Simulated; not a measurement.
# Cs3CdH5 at 2 levels of theory: results, times and hardware

The system is a crystal of composition Cs3CdH5. A run at the r²SCAN level (18 atoms, 5×5×5 k mesh) needed 2.4 min, on 1 thread of an Intel Xeon Platinum 8375C (Ice Lake). Every run below took under five minutes.

Cell: 18 atoms, space group I4/mcm, edges of 8.690 Å, angles of 122.2°, 122.2° and 86.3°, 24.88 Å³ per atom. Single points with forces and stress, computed with an electronic-structure code. Settings: no spin polarisation.

| Method | Basis | k mesh | Gap (eV) | Pressure (GPa) | Largest force (eV/Å) | Wall time | Hardware | Notes |
| --- | --- | --- | --- | --- | --- | --- | --- | --- |
| PBE | PAW, 420 eV | 4×4×4 | 2.71 | 0.4 | 0.053 | 22 s | 1 thread, Arm Neoverse V2 |  |
| r²SCAN | PAW, 500 eV | 5×5×5 | 3.06 | −0.1 | 0.018 | 2.4 min | 1 thread, Intel Xeon Platinum 8375C (Ice Lake) | also populations and field gradients |

No ratio is drawn from the two times, since the runs differ in hardware and settings.

The r²SCAN run was launched with `dft run input.yaml --threads 1 --pin off --max-ram 2560MiB --backend cpu --events-out ev --progress --plain --runs-dir out`.

Each time is the wall time of a single run on a host shared with other jobs, which makes it rough. The program was a development build of December 2026, and later builds may differ in speed. Gaps are read on the k mesh, which can miss the band edges. The results hold for the settings shown, and need not be converged.
